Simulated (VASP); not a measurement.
# Be3Te2Se: results and run times by method

The system is a crystal of composition Be3Te2Se. A run at the HSE06 level (6 atoms, 6×6×6 k mesh) took 28 min in VASP, with 8 MPI ranks on an AMD EPYC 9R45 (Zen 5).

Cell: 6 atoms, space group Imm2, edges of 6.747 Å, angles of 146.4°, 60° and 131.9°, 20.89 Å³ per atom. Single points with forces and stress, computed with VASP 6.6.1. Settings: plane waves to 520 eV with PAW (Be, Se, Te); no spin polarisation.

| Method | k mesh | Gap (eV) | Pressure (GPa) | Largest force (eV/Å) | Wall time | Hardware | Notes |
| --- | --- | --- | --- | --- | --- | --- | --- |
| PBE | 6×6×6 | 1.94 | 0.0 | 0.004 | 24 s | 8 MPI ranks, AMD EPYC 9R45 (Zen 5) | also fields on a grid |
| r²SCAN | 8×8×8 | 2.32 | −0.3 | 0.022 | 2.8 min | 8 MPI ranks, Intel Xeon Platinum 8559C (Emerald Rapids) |  |
| HSE06 | 6×6×6 | 2.67 | −1.4 | 0.023 | 28 min | 8 MPI ranks, AMD EPYC 9R45 (Zen 5) | PRECFOCK = Fast |

No ratio to PBE is drawn for r²SCAN or HSE06, since the runs differ in hardware or settings. From PBE to HSE06 the gap goes from 1.94 to 2.67 eV. The time of HSE06 includes a first step with PBE, which took 21 s.

Each step of the HSE06 run was launched with `mpirun -np 8 vasp_std > vasp.out`.

Times are wall-clock times, each measured once on a host shared with other jobs, which makes it rough. Gaps are read on the k mesh, which can miss the band edges. Results belong to these settings; their convergence is not shown here.
